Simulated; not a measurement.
# Timings for ClF3: PBE and PBE0

The system is a crystal of composition ClF3. A run at the PBE0 level (8 atoms, 4×4×4 k mesh) needed 3.9 min, on 2 threads of an Arm Neoverse V1. Every run below took under five minutes.

Starting cell: 8 atoms, space group Cmc2_1, edges of 4.409, 4.409 and 6.466 Å, angles of 90°, 90° and 107.9°, 14.95 Å³ per atom. Relaxation of the atoms, run with an electronic-structure code. Further output: DOS, Bader charges, populations and fields on a grid. Settings: plane waves to 420 eV with PAW; a 5×5×4 k mesh; no spin polarisation; started from an earlier run. PBE took 95 s on 2 threads of an Intel Xeon Platinum 8175M (Skylake). Result: gap 2.69 eV.

The cell is the same as at the start above. Single point with forces, stress, bands on a path, DOS, Bader charges, populations and fields on a grid, run with an electronic-structure code. Settings: plane waves to 420 eV with PAW; a 4×4×4 k mesh; no spin polarisation. PBE0 took 3.9 min on 2 threads of an Arm Neoverse V1. Result: gap 5.30 eV, pressure −5.1 GPa, largest force 2.399 eV/Å.

The forces show that the atoms are well away from equilibrium.

The PBE0 run was launched with `dft run input.yaml --threads 2 --pin off --max-ram 5120MiB --backend cpu --events-out ev --progress --plain --runs-dir out`.

Times are wall-clock times, each measured once on a shared host, where other jobs can slow it. The program was a development build of December 2026, and later builds may differ in speed. Gaps are read on the k mesh, which can miss the band edges. Results belong to these settings; their convergence is not shown here.
